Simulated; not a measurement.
# C3H9AsS3 at 10 levels of theory: results, times and hardware

C3H9AsS3 has 16 atoms, and is taken here as neutral and with spin multiplicity 1. A run at the CCSD(T)/def2-SVP level (173 basis functions) needed 88 s, on 4 threads of an Arm Neoverse V1, building on an earlier run. Every run below took under five minutes.

Neighbour distances: As–S 2.27 Å, C–S 1.83 Å, C–H 1.11 Å. Single points, computed with an electronic-structure code. Settings: no search from other starts. Each run used 4 threads of an Arm Neoverse V1.

| Method | Basis | Energy (hartree) | Correlation energy (hartree) | HOMO–LUMO gap (eV) | Dipole (D) | Wall time | Notes |
| --- | --- | --- | --- | --- | --- | --- | --- |
| BLYP-D4 | def2-TZVP (306 functions) | −3550.33555 | – | 3.57 | – | 5.5 s | started from an earlier run |
| PBE-D4 | def2-TZVP (306 functions) | −3549.33408 | – | 3.59 | – | 5.0 s | started from an earlier run |
| B97M-V | def2-TZVP (306 functions) | −3549.60723 | – | 4.12 | – | 23 s | started from an earlier run |
| r²SCAN-D4 | def2-TZVP (306 functions) | −3550.16685 | – | 3.95 | – | 11 s | started from an earlier run |
| HF | 6-31G (111 functions) | −3545.09925 | – | 11.12 | – | 1.4 s |  |
| B3LYP-D4 | def2-TZVP (306 functions) | −3550.45409 | – | 5.09 | – | 11 s | started from an earlier run |
| PBE0-D4 | def2-TZVP (306 functions) | −3549.50722 | – | 5.49 | 2.76 | 17 s | started from an earlier run; also forces |
| MP2 | def2-TZVP (306 functions) | −3547.05104 | −1.29576 | – | – | 12 s | 27 frozen orbitals; started from an earlier run |
| RPA@PBE | def2-TZVP (306 functions) | −3547.79314 | −2.13666 | – | – | 14 s | 27 frozen orbitals; started from an earlier run |
| CCSD(T) | def2-SVP (173 functions) | −3546.10193 | −1.17831 | – | – | 88 s | 27 frozen orbitals; started from an earlier run |

No ratio to PBE-D4/def2-TZVP is drawn for the higher levels, because of different settings or a start from an earlier run.

The CCSD(T)/def2-SVP run was launched with `dft run in.yaml --threads 4 --pin off --events-out ev --progress --plain --max-ram 8704MiB`.

Each time is the wall time of a single run on a host shared with other jobs, which makes it rough. The program was a development build of December 2026, and later builds may differ in speed. Results belong to these settings; their convergence is not shown here.
